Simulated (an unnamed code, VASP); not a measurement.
# Timings for Mo17GaS35: PBE, PBE0 and more

The system is a supercell of composition Mo17GaS35 with a charge of +1 per cell. A run at the PBE0 level (53 atoms, 1×1×1 k mesh) needed 11 min in VASP, on one NVIDIA H100 GPU and 4 MPI ranks on an AMD EPYC 7R13 (Zen 3).

Cell: 53 atoms, edges of 9.367, 9.367 and 12.083 Å, angles of 90°, 90° and 120°, 17.32 Å³ per atom. Single points with forces and stress, run with VASP 6.6.1. Settings: plane waves to 400 eV with PAW (Ga_d, Mo_sv, S); a 1×1×1 k mesh; no spin polarisation.
- PBE (also fields on a grid): 8.2 min with 1 MPI rank on an Intel Xeon Platinum 8375C (Ice Lake); largest force 0.024 eV/Å
- PBE0 (PRECFOCK = Fast): 11 min on one NVIDIA H100 GPU and 4 MPI ranks on an AMD EPYC 7R13 (Zen 3); largest force 0.595 eV/Å

No cost ratio is given, since the runs differ in hardware and settings. The time of PBE0 includes a first step with PBE, which took 2.9 min. A busy host probably lengthened the run of PBE0.

Cell: 53 atoms, edges of 9.367, 9.367 and 12.083 Å, angles of 90°, 90° and 120°, 17.32 Å³ per atom. Its atoms' positions may differ from those above. Single points with forces, run with the unnamed code. Settings: a 1×1×1 shifted k mesh; no spin polarisation. Each run used 8 threads of an Intel Xeon 6975P-C (Granite Rapids).
- PBE (plane waves to 550 eV with PAW (an earlier set)): gap 0.22 eV, largest force 0.021 eV/Å
- r²SCAN (plane waves to 500 eV with PAW (an earlier set)): gap 0.27 eV, largest force 0.327 eV/Å

Each step of the PBE0 run was launched with `mpirun -np 4 vasp_gam > vasp.out`.

Each time is the wall time of a single run on a host shared with other jobs, which makes it rough. Other jobs may have used the GPU too. Gaps lie between the cell's highest filled and lowest empty level on the k mesh. The 1×1×1 mesh is coarse, and a denser one would cost more. Results belong to these settings; their convergence is not shown here.
